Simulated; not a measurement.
# C5H15N3Si at 3 levels of theory: results, times and hardware

C5H15N3Si has 24 atoms, and is taken here with a charge of +1 and with spin multiplicity 2. A run at the HSE06-D4/def2-TZVP level (375 basis functions) finished in 22 s, on 4 threads of an Intel Xeon at 2.6 GHz, building on an earlier run.

Neighbour distances include: Si–N 1.75 Å, Si–C 1.88 Å, C–N 1.45 Å, C–C 1.35 Å. Single points, computed with an electronic-structure code. Settings: def2-TZVP (375 functions); unrestricted; no search from other starts. Hardware for each run: 4 threads of an Intel Xeon at 2.6 GHz.

| Method | Energy (hartree) | Wall time | Notes |
| --- | --- | --- | --- |
| PBE-D4 | −652.63200 | 9.0 s | started from an earlier run |
| HSE06-D4 | −652.65419 | 22 s | started from an earlier run |
| PBE0-D4 | −652.68159 | 28 s |  |

No ratio to PBE-D4 is drawn for HSE06-D4 or PBE0-D4, because of different settings or a start from an earlier run.

The HSE06-D4 run was launched with `dft run in.yaml --threads 4 --pin off --events-out ev --progress --plain --max-ram 6963MiB`.

Each time is the wall time of a single run on a host shared with other jobs, which makes it rough. The times of the program are those of a development build of December 2026. The results hold for the settings shown, and need not be converged.
